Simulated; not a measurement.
# How long does PBE0 take for KPNH3Se?

KPNH3Se has 7 atoms, and is taken here as neutral and with spin multiplicity 3, which need not be its ground state. A run at the PBE0/def2-TZVPD level (200 basis functions) took 32 s, on 2 threads of an Arm Neoverse V2.

Neighbour distances include: K–Se 3.05 Å, P–Se 2.25 Å, K–P 3.42 Å, K–N 2.75 Å. Single point, run with an electronic-structure code. Settings: def2-TZVPD (200 functions); unrestricted. PBE0 took 32 s on 2 threads of an Arm Neoverse V2. Result: energy −3398.75292 hartree.

Another geometry was used too. Neighbour distances include: K–Se 2.91 Å, P–Se 2.17 Å, K–P 3.21 Å, K–N 3.05 Å. Single point, computed with an electronic-structure code. Settings: def2-SVP (103 functions); unrestricted; no search from other starts. r²SCAN-D4 took 5.7 s on 2 threads of an Arm Neoverse V2. Result: energy −3398.73796 hartree.

The PBE0/def2-TZVPD run was launched with `dft run input.yaml --threads 2 --pin off --max-ram 4350MiB --events-out events.jsonl --progress --plain --runs-dir runs`.

Times are wall-clock times, each measured once on a host shared with other jobs, which makes it rough. The times of the program are those of a development build of December 2026. Unless noted, its times include a search for a lower state from other starts. The results hold for the settings shown, and need not be converged.
